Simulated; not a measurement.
# How long does r²SCAN take for C3H2FSn?

C3H2FSn (SMILES F[C][Sn].[CH][CH]) has 7 atoms, and is taken here as neutral and with spin multiplicity 2. A run at the r²SCAN-D4/def2-SVP level (92 basis functions) finished in 2.5 s, on 2 threads of an Intel Xeon 6975P-C (Granite Rapids).

Neighbour distances: Sn–C 1.97 Å, C–F 1.33 Å, C–C 1.20 Å, C–H 1.05 Å. No bond of normal length joins C2H2 and CFSn, which come within 3.50 Å. Single points, run with an electronic-structure code. Settings: unrestricted. Each run used 2 threads of an Intel Xeon 6975P-C (Granite Rapids).

| Method | Basis | Energy (hartree) | Wall time | Notes |
| --- | --- | --- | --- | --- |
| r²SCAN-D4 | def2-SVP (92 functions) | −429.24117 | 2.5 s | no search from other starts; core potential |
| HF | STO-3G (49 functions) | −6174.45940 | 5.1 s |  |

No cost ratio is given, since the runs differ in settings. ⟨S²⟩ of the unrestricted determinant reaches 1.57, against 0.75 for a pure spin state.

The r²SCAN-D4/def2-SVP run was launched with `dft run input.yaml --threads 2 --pin off --max-ram 4350MiB --events-out events.jsonl --progress --plain --runs-dir runs`.

Each time is the wall time of a single run on a host shared with other jobs, which makes it rough. The times of the program are those of a development build of December 2026. Unless noted, its times include a search for a lower state from other starts. Results belong to these settings; their convergence is not shown here.
